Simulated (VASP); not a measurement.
What PBE and r²SCAN cost for MnN2

The system is a crystal of composition MnN2. A run at the r²SCAN-D3(BJ)+U level (3 atoms, 7×7×3 k mesh) finished in 2.3 min in VASP, with 1 MPI rank on an Intel Xeon.

Starting cell: 3 atoms, space group P-3m1, edges of 3.026, 3.026 and 5.423 Å, angles of 90°, 90° and 120°, 14.34 Å³ per atom. Relaxations of cell and atoms, computed with VASP 6.6.1. Further output: populations. Settings: plane waves to 600 eV with PAW (Mn_pv, N); spin-polarised. Each run used 1 MPI rank on an Intel Xeon.

Method  k mesh   Relaxed volume (Å³/atom)  Gap (eV)  Net moment (μB)  Wall time  Notes
PBE+U   10×10×5  14.09                     none      1.17             7.9 min    U = 6 eV on Mn
PBEsol  8×8×4    8.36                      none      0.00             17 min

No cost ratio is given, since the runs differ in settings.

Another cell: 3 atoms, space group P-3m1, edges of 3.058, 3.058 and 5.480 Å, angles of 90°, 90° and 120°, 14.79 Å³ per atom. Single point with forces, stress and populations, computed with VASP 6.6.1. Settings: plane waves to 660 eV with PAW (Mn_pv, N); a 7×7×3 k mesh; spin-polarised. r²SCAN-D3(BJ)+U (U = 4 eV on Mn) took 2.3 min with 1 MPI rank on an Intel Xeon. Result: no gap, pressure −0.7 GPa, largest force 0.015 eV/Å, net moment 1.00 μB.

The time of r²SCAN-D3(BJ)+U includes a first step with PBE, which took 44 s.

Each step of the r²SCAN-D3(BJ)+U run was launched with:
    mpirun -np 1 vasp_std > vasp.out

Times are wall-clock times, each measured once on a shared host, where other jobs can slow it. Some runs may not have reached the lowest state. The results hold for the settings shown, and need not be converged.
